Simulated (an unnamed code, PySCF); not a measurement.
# CH2F2 at 12 levels of theory: results, times and hardware

CH2F2 (SMILES FC[F+]) has 5 atoms, and is taken here with a charge of +1 and with spin multiplicity 2. A run at the CCSD(T)/ma-def2-TZVP level (117 basis functions) needed 6.8 min in PySCF, on 1 thread of an Arm Neoverse V1.

Neighbour distances: C–F 1.27 Å, C–H 1.18 Å. Single points, computed with PySCF 2.14.0 (with in-house routines). Settings: ma-def2-TZVP (117 functions); unrestricted.

| Method | Energy (hartree) | Correlation energy (hartree) | Wall time | Hardware | Notes |
| --- | --- | --- | --- | --- | --- |
| PBE-D3(BJ) | −238.40998 | – | 5.4 s | 1 thread, Arm Neoverse N1 | density fitting |
| r²SCAN-D3(BJ) | −238.53638 | – | 13 s | 1 thread, Arm Neoverse N1 | density fitting |
| HF | −237.55544 | – | 0.52 s | 1 thread, Arm Neoverse V1 | density fitting |
| B3LYP-D3(BJ) | −238.63792 | – | 4.2 s | 1 thread, Arm Neoverse N1 | density fitting |
| HSE06 | −238.42110 | – | 7.4 s | 1 thread, Arm Neoverse N1 | density fitting |
| PBE0-D3(BJ) | −238.40086 | – | 2.4 s | 1 thread, Arm Neoverse V1 | density fitting |
| MP2 | −238.20481 | −0.64928 | 4.5 s | 1 thread, Arm Neoverse V1 | 3 frozen orbitals |
| CCSD(T) | −238.23685 | −0.68132 | 6.8 min | 1 thread, Arm Neoverse V1 | 3 frozen orbitals |

With matching settings and hardware, HSE06 took about 1.4 times as long as PBE-D3(BJ). No ratio to PBE-D3(BJ) is drawn for some of the others, since the runs differ in hardware or settings. MP2 gives 95 % of the correlation energy of CCSD(T).

Another geometry was used too. Neighbour distances: C–F 1.27 Å, C–H 1.17 Å. Single points, computed with the unnamed code. Settings: def2-TZVPP; unrestricted. Each one ran with 2 threads of an AMD EPYC (Zen 3).

| Method | Energy (hartree) | Correlation energy (hartree) | Notes |
| --- | --- | --- | --- |
| PBE-D4 | −238.41013 | – |  |
| r²SCAN-D4 | −238.53708 | – |  |
| B3LYP-D4 | −238.63786 | – |  |
| B2PLYP | −238.48999 | – | 3 frozen orbitals |
| CCSD(T) | −238.24047 | −0.68466 | 3 frozen orbitals |

No ratio to PBE-D4 is drawn for the higher levels, because of different settings or searches for a lower state.

The CCSD(T)/def2-TZVPP run was launched with `dft run input.yaml --threads 2 --pin off --max-ram 5120MiB --backend cpu --events-out ev --progress --plain --runs-dir out`.

Each time is the wall time of a single run on a host shared with other jobs, which makes it rough. The unnamed code was a development build of December 2026. The results hold for the settings shown, and need not be converged.
